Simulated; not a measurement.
# What PBE and CCSD(T) cost for C2H2BF

C2H2BF has 6 atoms, and is taken here with a charge of +1 and with spin multiplicity 2. A run at the CCSD(T)/def2-TZVPP level (152 basis functions) needed 39 s, on 2 threads of an AMD EPYC 9R45 (Zen 5).

Neighbour distances include: C–F 1.31 Å, C–C 1.33 Å, B–C 1.46 to 1.49 Å, C–H 1.08 Å. Single points, computed with an electronic-structure code. Settings: unrestricted. Each run used 2 threads of an AMD EPYC 9R45 (Zen 5).

| Method | Basis | Energy (hartree) | Correlation energy (hartree) | Wall time | Notes |
| --- | --- | --- | --- | --- | --- |
| PBE-D4 | def2-TZVPP (152 functions) | −201.47776 | – | 1.4 s |  |
| r²SCAN-D4 | def2-TZVPP (152 functions) | −201.60293 | – | 3.2 s |  |
| B3LYP-D4 | def2-TZVPP (152 functions) | −201.71037 | – | 2.4 s |  |
| PBE0-D4 | def2-TZVPP (152 functions) | −201.47824 | – | 1.9 s |  |
| ωB97M-V | def2-TZVPP (152 functions) | −201.63270 | – | 8.5 s |  |
| B2PLYP | def2-TZVPP (152 functions) | −201.55195 | – | 4.7 s | 4 frozen orbitals |
| MP2 | def2-QZVPP (288 functions) | −201.28391 | −0.63111 | 28 s | 4 frozen orbitals |
| CCSD(T) | def2-TZVPP (152 functions) | −201.27857 | −0.63455 | 39 s | 4 frozen orbitals |

No ratio to PBE-D4/def2-TZVPP is drawn for the higher levels, because of different settings or searches for a lower state. The T1 diagnostic reaches 0.070, so coupled cluster is less dependable here than usual.

The CCSD(T)/def2-TZVPP run was launched with `dft run in.yaml --threads 2 --pin off --events-out ev --progress --plain --max-ram 4352MiB`.

Each time is the wall time of a single run on a shared host, where other jobs can slow it. The program was a development build of December 2026, and later builds may differ in speed. Unless noted, its times include a search for a lower state from other starts. The results hold for the settings shown, and need not be converged.
